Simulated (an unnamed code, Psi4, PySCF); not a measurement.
# Timings for InH2F: PBE, full CI and more

InH2F (SMILES [F][InH2]) has 4 atoms, and is taken here as neutral and with spin multiplicity 3, which need not be its ground state. A run at the full CI/STO-3G level (34 basis functions) finished in 11 s in the unnamed code, on 1 thread of an Arm Neoverse V2.

Neighbour distances: In–F 1.95 Å, In–H 1.69 Å. Single points, computed with the unnamed code. Settings: STO-3G (34 functions); unrestricted. Each one ran with 1 thread of an Arm Neoverse V2.

| Method | Energy (hartree) | Correlation energy (hartree) | Wall time | Notes |
| --- | --- | --- | --- | --- |
| PBE | −5783.60537 | – | 3.0 s |  |
| revPBE | −5783.94302 | – | 2.9 s |  |
| r²SCAN | −5784.45629 | – | 9.6 s |  |
| HF | −5781.90052 | – | 1.1 s |  |
| B3LYP | −5784.27647 | – | 3.6 s |  |
| PBE0 | −5783.92325 | – | 3.6 s |  |
| ωB97M-V | −5784.37871 | – | 36 s |  |
| B2PLYP | −5783.67925 | – | 4.2 s | 19 frozen orbitals |
| MP2 | −5781.92937 | −0.02885 | 1.0 s | 19 frozen orbitals |
| RPA@PBE | −5782.01577 | −0.20516 | 4.2 s | 19 frozen orbitals |
| CCSD(T) | −5781.95327 | −0.05274 | 1.4 s | 19 frozen orbitals |
| CCSDT | −5781.95467 | −0.05415 | 2.3 s | 19 frozen orbitals |
| CCSDT(Q) | −5781.95474 | −0.05422 | 2.8 s | 19 frozen orbitals |
| full CI | −5781.95477 | – | 11 s | 19 frozen orbitals |

No ratio to PBE is drawn for the higher levels, because of different settings or searches for a lower state. CCSDT(Q) lies 1.47 millihartree below CCSD(T).

The geometry is the same as above. Single points, computed with PySCF 2.14.0. Settings: STO-3G (34 functions); unrestricted.

| Method | Energy (hartree) | Correlation energy (hartree) | Dipole (D) | Notes |
| --- | --- | --- | --- | --- |
| PBE | −5783.60537 | – | 0.86 |  |
| r²SCAN | −5784.45592 | – | 0.87 |  |
| B3LYP | −5784.27647 | – | 0.99 |  |
| B2PLYP | −5783.67925 | – | – | 19 frozen orbitals |
| MP2 | −5781.92937 | −0.02885 | – | 19 frozen orbitals |
| CISD | −5781.94955 | −0.04903 | – | 19 frozen orbitals |
| CCSD(T) | −5781.95327 | −0.05274 | – | 19 frozen orbitals |
| CCSDT | −5781.95467 | −0.05415 | – | 19 frozen orbitals |

CCSDT lies 1.40 millihartree below CCSD(T).

The geometry is the same as above. Single points, run with Psi4 1.11. Settings: def2-SVPD (71 functions); unrestricted; core potential.

| Method | Energy (hartree) | Correlation energy (hartree) | Dipole (D) | Notes |
| --- | --- | --- | --- | --- |
| ωB97M-V | −290.82021 | – | 3.06 |  |
| B2PLYP | −290.56659 | – | – | 5 frozen orbitals; density fitting for correlation |
| MP2 | −289.83781 | −0.29927 | – | 5 frozen orbitals |
| CCSD | −289.85856 | −0.32001 | – | 5 frozen orbitals |

MP2 gives 94 % of the correlation energy of CCSD. The T1 diagnostic reaches 0.059, so coupled cluster is less dependable here than usual.

The full CI/STO-3G run was launched with `dft run job.yaml --threads 1 --pin off --max-ram 2610MiB --events-out events.jsonl --progress --plain --runs-dir runs`.

Times are wall-clock times, each measured once on a shared host, where other jobs can slow it. The times of the unnamed code are those of a development build of December 2026. Unless noted, its times include a search for a lower state from other starts. Results belong to these settings; their convergence is not shown here.
